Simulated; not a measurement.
# C5H7NO2S at 3 levels of theory: results, times and hardware

C5H7NO2S (SMILES C=NC(=S)C(C)OC=O) has 16 atoms, and is taken here as neutral and with spin multiplicity 1. A run at the CCSD(T)/def2-SVP level (165 basis functions) took 72 s, on 4 threads of an Arm Neoverse V2. Every run below took under five minutes.

Neighbour distances include: C–S 1.63 Å, C–O 1.20 to 1.43 Å, C–N 1.26 to 1.35 Å, C–C 1.51 to 1.53 Å. Single points, computed with an electronic-structure code. Each one ran with 4 threads of an Arm Neoverse V2.

| Method | Basis | Energy (hartree) | Correlation energy (hartree) | Wall time | Notes |
| --- | --- | --- | --- | --- | --- |
| MP2 | def2-TZVPP (388 functions) | −796.89515 | −1.64313 | 15 s | 13 frozen orbitals |
| CCSD(T) | def2-SVP (165 functions) | −796.08753 | −1.43308 | 72 s | 13 frozen orbitals |

No ratio is drawn from the two times, since the runs differ in settings.

Another geometry was used too. Neighbour distances include: C–S 1.64 Å, C–O 1.20 to 1.44 Å, C–N 1.25 to 1.32 Å, C–C 1.51 to 1.52 Å. Single point, computed with an electronic-structure code. Settings: def2-SVP (165 functions); no search from other starts. r²SCAN-D4 took 2.5 s on 4 threads of an Arm Neoverse V2. Result: energy −797.43979 hartree.

The CCSD(T)/def2-SVP run was launched with `dft run input.yaml --threads 4 --pin off --max-ram 7830MiB --events-out events.jsonl --progress --plain --runs-dir runs`.

Times are wall-clock times, each measured once on a shared host, where other jobs can slow it. The times of the program are those of a development build of December 2026. Unless noted, its times include a search for a lower state from other starts. Results belong to these settings; their convergence is not shown here.
